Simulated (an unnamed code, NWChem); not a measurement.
C2H4N2 at 16 levels of theory: results, times and hardware

C2H4N2 (SMILES N=C=CN) has 8 atoms, and is taken here as neutral and with spin multiplicity 1. A run at the CCSD(T)/def2-TZVPP level (180 basis functions) needed 41 s in the unnamed code, on 2 threads of an Arm Neoverse V1.

Neighbour distances: C–N 1.23 to 1.42 Å, C–C 1.31 Å, N–H 1.01 to 1.02 Å, C–H 1.08 Å. Single points, run with the unnamed code.

Method      Basis                       Energy (hartree)  Correlation energy (hartree)  HOMO–LUMO gap (eV)  Dipole (D)  Wall time  Hardware                    Notes
LDA         def2-TZVPP (180 functions)  −186.52220        –                             3.03                –           0.95 s     2 threads, Arm Neoverse V1
revPBE-D4   def2-TZVPP (180 functions)  −188.10262        –                             3.18                –           1.6 s      2 threads, Arm Neoverse V1
B97M-V      def2-TZVPP (180 functions)  −188.11744        –                             3.79                –           6.0 s      2 threads, Arm Neoverse V1
r²SCAN-D4   def2-TZVPP (180 functions)  −188.02724        –                             3.60                1.01        3.5 s      2 threads, Arm Neoverse V1  also forces
HF          def2-SVP (76 functions)     −186.74997        –                             12.40               0.99        5.1 s      1 thread, Arm Neoverse N1   also forces
HSE06-D4    def2-TZVPP (180 functions)  −187.90571        –                             4.64                –           2.2 s      2 threads, Arm Neoverse V1
PBE0-D4     def2-TZVPP (180 functions)  −187.91575        –                             5.42                –           2.0 s      2 threads, Arm Neoverse V1
r²SCANh-D4  def2-TZVPP (180 functions)  −188.01521        –                             4.45                –           3.4 s      2 threads, Arm Neoverse V1
PBE-QIDH    def2-TZVPP (180 functions)  −187.87625        –                             –                   –           3.7 s      2 threads, Arm Neoverse V1  4 frozen orbitals
MP2         def2-QZVPP (348 functions)  −187.74929        −0.77037                      –                   –           14 s       2 threads, Arm Neoverse V1  4 frozen orbitals
RPA@PBE     def2-TZVPP (180 functions)  −188.07416        −1.14540                      –                   –           3.6 s      2 threads, Arm Neoverse V1  4 frozen orbitals
CCSD(T)     def2-TZVPP (180 functions)  −187.74708        −0.77670                      –                   –           41 s       2 threads, Arm Neoverse V1  4 frozen orbitals

With matching settings and hardware, PBE-QIDH/def2-TZVPP took about 2.3 times as long as revPBE-D4/def2-TZVPP, RPA@PBE/def2-TZVPP about 2.3 times and CCSD(T)/def2-TZVPP about 26 times. No ratio to revPBE-D4/def2-TZVPP is drawn for r²SCAN-D4/def2-TZVPP or MP2/def2-QZVPP, since the runs differ in settings.

The geometry is the same as above. Single points, computed with NWChem 7.3.0.

Method  Basis                    Energy (hartree)  Correlation energy (hartree)  HOMO–LUMO gap (eV)  Dipole (D)  Notes
BLYP    def2-SVP (76 functions)  −187.85007        –                             –                   0.98        also forces
HF      def2-SVP (76 functions)  −186.74997        –                             12.40               0.99        also forces
PBE0    def2-SVP (76 functions)  −187.69573        –                             –                   0.96        also forces
B2PLYP  6-31G** (76 functions)   −187.85906        –                             –                   –           4 frozen orbitals
CCSD    6-31+G* (80 functions)   −187.49180        −0.60054                      –                   –           4 frozen orbitals

At the same numerical settings on the same kind of machine, PBE0/def2-SVP took about as long as BLYP/def2-SVP. No ratio to BLYP/def2-SVP is drawn for B2PLYP/6-31G** or CCSD/6-31+G*, since the runs differ in hardware and settings.

The CCSD(T)/def2-TZVPP run was launched with:
    dft run in.yaml --threads 2 --pin off --events-out ev --progress --plain --max-ram 4352MiB

Each time is the wall time of a single run on a shared host, where other jobs can slow it. The times of the unnamed code are those of a development build of December 2026. Unless noted, its times include a search for a lower state from other starts. The results hold for the settings shown, and need not be converged.
